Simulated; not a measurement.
# Timings for TiBr3F: MP2 and CCSD(T)

TiBr3F has 5 atoms, and is taken here as neutral and with spin multiplicity 3, which need not be its ground state. A run at the CCSD(T)/def2-SVP level (141 basis functions) finished in 5.6 min, on 2 threads of an Arm Neoverse V2.

Neighbour distances: Br–Br 2.89 Å, Ti–Br 2.36 to 2.52 Å, Ti–F 1.73 Å. Single points, run with an electronic-structure code. Settings: unrestricted. Each one ran with 2 threads of an Arm Neoverse V2.
- MP2 (def2-TZVPP, 239 functions; 33 frozen orbitals): 2.1 min; energy −8666.80803 hartree, correlation energy −1.42627 hartree
- CCSD(T) (def2-SVP, 141 functions; 33 frozen orbitals): 5.6 min; energy −8665.34735 hartree, correlation energy −1.15893 hartree

No ratio is drawn from the two times, since the runs differ in settings.

The CCSD(T)/def2-SVP run was launched with `dft run input.yaml --threads 2 --pin off --max-ram 6090MiB --events-out events.jsonl --progress --plain --runs-dir runs`.

Times are wall-clock times, each measured once on a host shared with other jobs, which makes it rough. The program was a development build of December 2026, and later builds may differ in speed. Unless noted, its times include a search for a lower state from other starts. Results belong to these settings; their convergence is not shown here.
